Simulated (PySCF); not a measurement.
# The cost of calculations on C5H5Dy

C5H5Dy has 11 atoms, and is taken here with a charge of +3 and with spin multiplicity 1. A run at the r²SCAN level (125 basis functions) needed 12 s in PySCF, on 2 threads of an Intel Xeon 6975P-C (Granite Rapids), building on an earlier run.

Neighbour distances: Dy–C 2.46 Å, C–C 1.43 Å, C–H 1.10 Å. Single points with forces, computed with PySCF 2.14.0. Settings: Dy lcecp-2-SVP with ECP54, C def2-SVP, H def2-SVP (125 functions); density fitting; 8 f electrons in the core, outside the multiplicity; started from an earlier run. Each run used 2 threads of an Intel Xeon 6975P-C (Granite Rapids).
- BP86: 8.7 s; energy −236.10660 hartree, HOMO–LUMO gap 1.98 eV
- r²SCAN: 12 s; energy −235.95219 hartree, HOMO–LUMO gap 2.39 eV

No ratio is drawn from the two times, because of a start from an earlier run.

The r²SCAN run was launched with `OMP_NUM_THREADS=2 python run.py`.

Times are wall-clock times, each measured once on a shared host, where other jobs can slow it. Results belong to these settings; their convergence is not shown here.
